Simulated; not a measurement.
# Timings for CH2BrClFGa: HF and r²SCAN

CH2BrClFGa has 7 atoms, and is taken here as neutral and with spin multiplicity 1. A run at the r²SCAN-D4/def2-SVP level (120 basis functions) needed 1.3 s, on 2 threads of an Intel Xeon 6975P-C (Granite Rapids).

Neighbour distances include: Ga–Br 2.28 Å, Ga–Cl 2.74 Å, Ga–F 1.76 Å, Ga–C 2.02 Å. Single points, run with an electronic-structure code. Hardware for each run: 2 threads of an Intel Xeon 6975P-C (Granite Rapids).

| Method | Basis | Energy (hartree) | HOMO–LUMO gap (eV) | Wall time | Notes |
| --- | --- | --- | --- | --- | --- |
| r²SCAN-D4 | def2-SVP (120 functions) | −5097.54168 | 5.25 | 1.3 s | no search from other starts |
| HF | STO-3G (57 functions) | −5036.80328 | – | 0.38 s |  |

No ratio is drawn from the two times, since the runs differ in settings.

The r²SCAN-D4/def2-SVP run was launched with `dft run input.yaml --threads 2 --pin off --max-ram 4350MiB --events-out events.jsonl --progress --plain --runs-dir runs`.

Each time is the wall time of a single run on a shared host, where other jobs can slow it. The times of the program are those of a development build of December 2026. Unless noted, its times include a search for a lower state from other starts. The results hold for the settings shown, and need not be converged.
